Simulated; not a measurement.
The cost of calculations on CH4NOSb

CH4NOSb (SMILES C=[N][SbH][OH]) has 8 atoms, and is taken here as neutral and with spin multiplicity 1. A run at the CCSD(T)/def2-TZVPP level (199 basis functions) took 1.9 min, on 2 threads of an Arm Neoverse V2. Every run below took under five minutes.

Neighbour distances include: Sb–O 1.98 Å, Sb–N 2.05 Å, C–N 1.26 Å, Sb–H 1.71 Å. Single points, run with an electronic-structure code. Settings: core potential. Hardware for each run: 2 threads of an Arm Neoverse V2.

Method     Basis                       Energy (hartree)  Correlation energy (hartree)  HOMO–LUMO gap (eV)  Dipole (D)  Wall time  Notes
LDA        def2-TZVPP (199 functions)  −409.07060        –                             3.79                –           1.2 s
revPBE-D4  def2-TZVPP (199 functions)  −410.81161        –                             3.94                –           1.9 s
B97M-V     def2-TZVPP (199 functions)  −410.76379        –                             4.38                –           11 s
r²SCAN-D4  def2-TZVPP (199 functions)  −410.79860        –                             4.37                1.77        4.5 s      also forces
HSE06-D4   def2-TZVPP (199 functions)  −410.59953        –                             5.20                –           3.0 s
PBE0-D4    def2-TZVPP (199 functions)  −410.60998        –                             5.96                –           2.7 s
ωB97X-V    def2-TZVPP (199 functions)  −410.71787        –                             10.18               –           7.5 s
B2PLYP     def2-TZVPP (199 functions)  −410.46154        –                             –                   –           6.0 s      7 frozen orbitals
MP2        def2-QZVPP (373 functions)  −410.06905        −1.24071                      –                   –           17 s       7 frozen orbitals
RPA@PBE    def2-TZVPP (199 functions)  −410.20106        −1.44224                      –                   –           6.0 s      7 frozen orbitals
CCSD(T)    def2-TZVPP (199 functions)  −409.81914        −1.00213                      –                   –           1.9 min    7 frozen orbitals

With matching settings and hardware, B2PLYP/def2-TZVPP took about 5.0 times as long as LDA/def2-TZVPP, RPA@PBE/def2-TZVPP about 5.0 times and CCSD(T)/def2-TZVPP about 97 times. No ratio to LDA/def2-TZVPP is drawn for r²SCAN-D4/def2-TZVPP or MP2/def2-QZVPP, since the runs differ in settings.

The CCSD(T)/def2-TZVPP run was launched with:
    dft run in.yaml --threads 2 --pin off --events-out ev --progress --plain --max-ram 4352MiB

Times are wall-clock times, each measured once on a shared host, where other jobs can slow it. The times of the program are those of a development build of December 2026. Unless noted, its times include a search for a lower state from other starts. Results belong to these settings; their convergence is not shown here.
